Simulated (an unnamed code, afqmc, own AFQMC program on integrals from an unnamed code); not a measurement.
# MnH: results and run times by method

MnH has 2 atoms, and is taken here as neutral and with spin multiplicity 3, which need not be its ground state. A run at the CCSDT(Q)/def2-TZVPP level (78 basis functions) took 9.4 min in the unnamed code, on 1 thread of an AMD EPYC 7B13 (Zen 3).

Neighbour distances: Mn–H 1.57 Å. Single points, run with the unnamed code.

| Method | Basis | Energy (hartree) | Correlation energy (hartree) | Wall time | Hardware | Notes |
| --- | --- | --- | --- | --- | --- | --- |
| LDA | def2-TZVPP (78 functions) | −1149.09587 | – | 9.0 s | 1 thread, AMD EPYC 7B13 (Zen 3) | unrestricted |
| PBE | def2-TZVPP (78 functions) | −1151.24682 | – | 25 s | 1 thread, AMD EPYC 7B13 (Zen 3) | unrestricted |
| r²SCAN | def2-TZVPP (78 functions) | −1151.45962 | – | 38 s | 1 thread, AMD EPYC 7R13 (Zen 3) | unrestricted |
| HF | def2-TZVPP (78 functions) | −1150.26818 | – | 13 s | 1 thread, AMD EPYC 7B13 (Zen 3) | unrestricted |
| B3LYP | def2-TZVPP (78 functions) | −1151.51750 | – | 25 s | 1 thread, AMD EPYC 7B13 (Zen 3) | unrestricted |
| PBE0 | def2-TZVPP (78 functions) | −1151.25880 | – | 15 s | 1 thread, AMD EPYC 7R13 (Zen 3) | unrestricted |
| r²SCANh | def2-TZVPP (78 functions) | −1151.44562 | – | 80 s | 1 thread, AMD EPYC 7B13 (Zen 3) | unrestricted |
| B2PLYP | def2-TZVPP (78 functions) | −1151.19525 | – | 48 s | 1 thread, AMD EPYC 7B13 (Zen 3) | 9 frozen orbitals; unrestricted |
| MP2 | 6-31G (31 functions) | −1150.23584 | −0.21794 | 4.0 s | 1 thread, AMD EPYC 7B13 (Zen 3) | 5 frozen orbitals; restricted open-shell |
| RPA@PBE | def2-TZVPP (78 functions) | −1150.56508 | −0.37846 | 41 s | 1 thread, AMD EPYC 7B13 (Zen 3) | 9 frozen orbitals; unrestricted |
| CCSD(T) | def2-TZVPP (78 functions) | −1150.41424 | −0.24590 | 4.8 min | 1 thread, AMD EPYC 7B13 (Zen 3) | 9 frozen orbitals; restricted open-shell; also forces |
| CCSDT(Q) | def2-TZVPP (78 functions) | −1150.41851 | −0.25017 | 9.4 min | 1 thread, AMD EPYC 7B13 (Zen 3) | 9 frozen orbitals; restricted open-shell |
| CCSDT(Q) | def2-TZVPP (78 functions) | −1150.41851 | −0.25017 | 56 s | 1 × NVIDIA H100 + 1 thread, AMD EPYC 7R13 (Zen 3) | 9 frozen orbitals; restricted open-shell |

No ratio to PBE/def2-TZVPP is drawn for the higher levels, because of different hardware or settings or searches for a lower state. ⟨S²⟩ of the unrestricted determinant reaches 3.97, against 2.00 for a pure spin state. CCSDT(Q)/def2-TZVPP (GPU) lies 4.27 millihartree below CCSD(T)/def2-TZVPP. The T1 diagnostic reaches 0.090, so coupled cluster is less dependable here than usual.

The geometry is the same as above. Single point, run with afqmc (an in-house AFQMC program). Settings: def2-TZVPP (78 functions); restricted open-shell; 8 correlated electrons; integrals made beforehand. AFQMC/HF (phaseless, with the HF trial state; statistical error 0.85 millihartree) result: energy −1150.40258 hartree.

The CCSDT(Q)/def2-TZVPP (CPU) run was launched with `dft run in.yaml --threads 1 --pin off --events-out ev --progress --plain --max-ram 2393MiB`.

Each time is the wall time of a single run on a shared host, where other jobs can slow it. Other jobs may have used the GPU too. The times of the unnamed code are those of a development build of December 2026. Unless noted, its times include a search for a lower state from other starts. The results hold for the settings shown, and need not be converged.
